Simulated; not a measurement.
# Timings for Si17N23Se: PBEsol and HSE06

The system is a supercell of composition Si17N23Se with a charge of −2 per cell. A run at the HSE06 level (41 atoms, 1×1×1 shifted k mesh) finished in 37 s, on one NVIDIA H100 GPU and 2 threads of an AMD EPYC 7R13 (Zen 3). Every run below took under a minute.

Cell: 41 atoms, edges of 7.625, 7.625 and 8.731 Å, angles of 90°, 90° and 120°, 10.72 Å³ per atom. Single point with forces, populations and analysis of states, run with an electronic-structure code. Settings: plane waves to 420 eV with PAW; a 1×1×1 shifted k mesh; spin-polarised; symmetry off. HSE06 took 37 s on one NVIDIA H100 GPU and 2 threads of an AMD EPYC 7R13 (Zen 3). Result: gap 1.05 eV, largest force 0.829 eV/Å, net moment 1.00 μB.

At one k point in this cell, the results of HSE06 may be off. The forces show that the atoms are well away from equilibrium.

Starting cell: 41 atoms, edges of 7.625, 7.625 and 8.731 Å, angles of 90°, 90° and 120°, 10.72 Å³ per atom. Its atoms' positions may differ from those above. Relaxation of the atoms, run with an electronic-structure code. Further output: populations and fields on a grid. Settings: plane waves to 420 eV with PAW; a 1×1×1 shifted k mesh; spin-polarised; symmetry off. PBEsol took 24 s on one NVIDIA H100 GPU and 2 threads of an AMD EPYC 7R13 (Zen 3). Result: gap 0.30 eV, net moment 1.00 μB.

The HSE06 run was launched with `dft run in.yaml --threads 2 --pin off --max-ram 30400MiB --runs-dir r --events-out ev --progress --plain --backend cuda --devices 0, --max-vram 18GiB`.

Times are wall-clock times, each measured once on a host shared with other jobs, which makes it rough. Other jobs may have used the GPU too. The program was a development build of December 2026, and later builds may differ in speed. With spin, its times can include a search for a lower state. Gaps lie between the cell's highest filled and lowest empty level on the k mesh. The 1×1×1 mesh is coarse, and a denser one would cost more. Results belong to these settings; their convergence is not shown here.
